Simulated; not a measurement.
What PBE and PBE0 cost for InSi19H28

InSi19H28 has 48 atoms, and is taken here with a charge of −1 and with spin multiplicity 3, which need not be its ground state. A run at the PBE0-D4/def2-SVP level (508 basis functions) needed 24 s, on one NVIDIA H100 GPU and 2 threads of an AMD EPYC 7R13 (Zen 3).

Neighbour distances: In–Si 2.59 to 2.62 Å, Si–Si 2.34 to 2.36 Å, Si–H 1.50 to 1.51 Å. Single points, run with an electronic-structure code. Settings: def2-SVP (508 functions); unrestricted; no search from other starts; density fitting; core potential. Each run used one NVIDIA H100 GPU and 2 threads of an AMD EPYC 7R13 (Zen 3).

Method   Energy (hartree)  Wall time  Notes
PBE-D4   −5703.04939       13 s       started from an earlier run
PBE0-D4  −5703.60757       24 s

No ratio is drawn from the two times, since the runs differ in settings. The highest filled level lies above zero in at least one run, where the extra charge is then held only by the finite basis.

The PBE0-D4 run was launched with:
    dft run in.yaml --threads 2 --pin off --events-out ev --progress --plain --max-ram 22528MiB --backend cuda --devices 0, --max-vram 18GiB

Times are wall-clock times, each measured once on a shared host, where other jobs can slow it. Other jobs may have used the GPU too. The program was a development build of December 2026, and later builds may differ in speed. Results belong to these settings; their convergence is not shown here.
